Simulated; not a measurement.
# C4H6Na: results and run times by method

C4H6Na (SMILES C[C]1[Na-][C+]1C) has 11 atoms, and is taken here as neutral and with spin multiplicity 2. A run at the r²SCAN-D4/def2-SVP level (101 basis functions) needed 4.2 s, on 2 threads of an Arm Neoverse V1.

Neighbour distances: Na–C 2.52 to 2.85 Å, C–C 1.24 to 1.48 Å, C–H 1.09 to 1.10 Å. Single points, computed with an electronic-structure code. Settings: unrestricted. Each one ran with 2 threads of an Arm Neoverse V1.
- r²SCAN-D4 (def2-SVP, 101 functions; no search from other starts): 4.2 s; energy −317.93199 hartree
- HF (STO-3G, 35 functions): 0.20 s; energy −312.76989 hartree

No ratio is drawn from the two times, since the runs differ in settings.

The r²SCAN-D4/def2-SVP run was launched with `dft run input.yaml --threads 2 --pin off --max-ram 4350MiB --events-out events.jsonl --progress --plain --runs-dir runs`.

Times are wall-clock times, each measured once on a shared host, where other jobs can slow it. The times of the program are those of a development build of December 2026. Unless noted, its times include a search for a lower state from other starts. Results belong to these settings; their convergence is not shown here.
